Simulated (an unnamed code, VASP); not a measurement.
# Timings for K3Ag: r²SCAN

The system is a crystal of composition K3Ag. A relaxation of cell and atoms at the r²SCAN level (4 atoms, 4×4×4 k mesh) needed 19 s in the unnamed code, on 2 threads of an Arm Neoverse V2.

Starting cell: 4 atoms, space group Fm-3m, edges of 5.222 Å, angles of 60°, 25.17 Å³ per atom. Relaxation of cell and atoms, computed with the unnamed code. Settings: plane waves to 500 eV with PAW; a 4×4×4 k mesh; no spin polarisation. r²SCAN took 19 s on 2 threads of an Arm Neoverse V2. Result: relaxed volume 44.28 Å³/atom, no gap.

Another cell: 4 atoms, space group Fm-3m, edges of 6.407 Å, angles of 60°, 46.49 Å³ per atom. Single point, computed with VASP 6.6.1. Settings: plane waves to 500 eV with PAW (Ag, K_sv); a 10×10×10 k mesh; no spin polarisation; PBE+U (U = 8 eV on Ag). Result: no gap, pressure 0.4 GPa.

The r²SCAN run was launched with `dft run input.yaml --threads 2 --pin off --max-ram 5120MiB --backend cpu --events-out ev --progress --plain --runs-dir out`.

Each time is the wall time of a single run on a shared host, where other jobs can slow it. The unnamed code was a development build of December 2026, and later builds may differ in speed. Results belong to these settings; their convergence is not shown here.
